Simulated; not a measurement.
# What PBE and r²SCAN cost for WCl5

The system is a crystal of composition WCl5. A run at the r²SCAN level (6 atoms, 8×8×8 k mesh) needed 6.0 min, on 1 thread of an Intel Xeon at 2.7 GHz.

Starting cell: 6 atoms, space group I4, edges of 6.761 Å, angles of 107.9°, 107.9° and 112.7°, 39.55 Å³ per atom. Relaxation of cell and atoms, computed with an electronic-structure code. Further output: populations. Settings: plane waves to 420 eV with PAW; an 8×8×8 k mesh; spin-polarised. PBE took 13 min on 1 thread of an Intel Xeon at 2.7 GHz. Result: relaxed volume 40.12 Å³/atom, gap 0.39 eV, net moment 1.00 μB.

Another cell: 6 atoms, space group I4, edges of 6.792 Å, angles of 108.1°, 108.1° and 112.3°, 40.12 Å³ per atom. Single point with forces, stress and populations, run with an electronic-structure code. Settings: plane waves to 500 eV with PAW; an 8×8×8 k mesh; spin-polarised. r²SCAN took 6.0 min on 1 thread of an Intel Xeon at 2.7 GHz. Result: gap 0.81 eV, pressure −0.7 GPa, largest force 0.293 eV/Å, net moment 1.00 μB.

The r²SCAN run was launched with `dft run input.yaml --threads 1 --pin off --max-ram 2560MiB --backend cpu --events-out ev --progress --plain --runs-dir out`.

Each time is the wall time of a single run on a shared host, where other jobs can slow it. The program was a development build of December 2026, and later builds may differ in speed. With spin, its times can include a search for a lower state. Gaps are read on the k mesh, which can miss the band edges. Some runs may not have reached the lowest state. The results hold for the settings shown, and need not be converged.
